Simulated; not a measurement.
# How long does PBE0 take for Ge3O6?

Ge3O6 has 9 atoms, and is taken here as neutral and with spin multiplicity 3, which need not be its ground state. A run at the PBE0-D4/def2-TZVP level (330 basis functions) finished in 2.5 min, on 4 threads of an Arm Neoverse V2, building on an earlier run. Every run below took under five minutes.

Neighbour distances: Ge–O 1.66 to 1.85 Å. Single points, run with an electronic-structure code. Settings: unrestricted; no search from other starts. Hardware for each run: 4 threads of an Arm Neoverse V2.
- PBE-D4 (def2-TZVP, 330 functions; started from an earlier run): 16 s; energy −6681.20785 hartree
- B97M-V (def2-TZVP, 330 functions; started from an earlier run): 2.2 min; energy −6681.26500 hartree
- r²SCAN-D4 (def2-TZVP, 330 functions; started from an earlier run): 82 s; energy −6682.34412 hartree
- HF (STO-3G, 84 functions): 3.5 s; energy −6598.27712 hartree
- BHLYP-D4 (def2-TZVP, 330 functions; started from an earlier run): 2.7 min; energy −6682.28745 hartree
- PBE0-D4 (def2-TZVP, 330 functions; started from an earlier run): 2.5 min; energy −6681.30766 hartree

No ratio to PBE-D4/def2-TZVP is drawn for the higher levels, because of a start from an earlier run. ⟨S²⟩ of the unrestricted determinant reaches 3.27, against 2.00 for a pure spin state.

The PBE0-D4/def2-TZVP run was launched with `dft run in.yaml --threads 4 --pin off --events-out ev --progress --plain --max-ram 6963MiB`.

Each time is the wall time of a single run on a shared host, where other jobs can slow it. The times of the program are those of a development build of December 2026. Results belong to these settings; their convergence is not shown here.
